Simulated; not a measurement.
# How long does r²SCAN take for Ba2ZnTe3?

The system is a crystal of composition Ba2ZnTe3. A run at the r²SCAN level (6 atoms, 8×8×8 k mesh) needed 49 s, on 2 threads of an Arm Neoverse V1. Every run below took under a minute.

Cell: 6 atoms, space group I4/mmm, edges of 10.163 Å, angles of 152°, 152° and 40°, 38.39 Å³ per atom. Single points with forces, stress and bands on a path, computed with an electronic-structure code. Settings: an 8×8×8 k mesh; no spin polarisation. Each one ran with 2 threads of an Arm Neoverse V1.

| Method | Basis | Gap (eV) | Pressure (GPa) | Largest force (eV/Å) | Wall time |
| --- | --- | --- | --- | --- | --- |
| PBE | PAW, 420 eV | 0.72 | 0.3 | 0.085 | 25 s |
| r²SCAN | PAW, 500 eV | 1.10 | 0.0 | 0.002 | 49 s |

No cost ratio is given, since the runs differ in settings.

The r²SCAN run was launched with `dft run input.yaml --threads 2 --pin off --max-ram 3686MiB --backend cpu --events-out ev --progress --plain --runs-dir out`.

Times are wall-clock times, each measured once on a host shared with other jobs, which makes it rough. The program was a development build of December 2026, and later builds may differ in speed. Gaps are read on the k mesh, which can miss the band edges. Results belong to these settings; their convergence is not shown here.
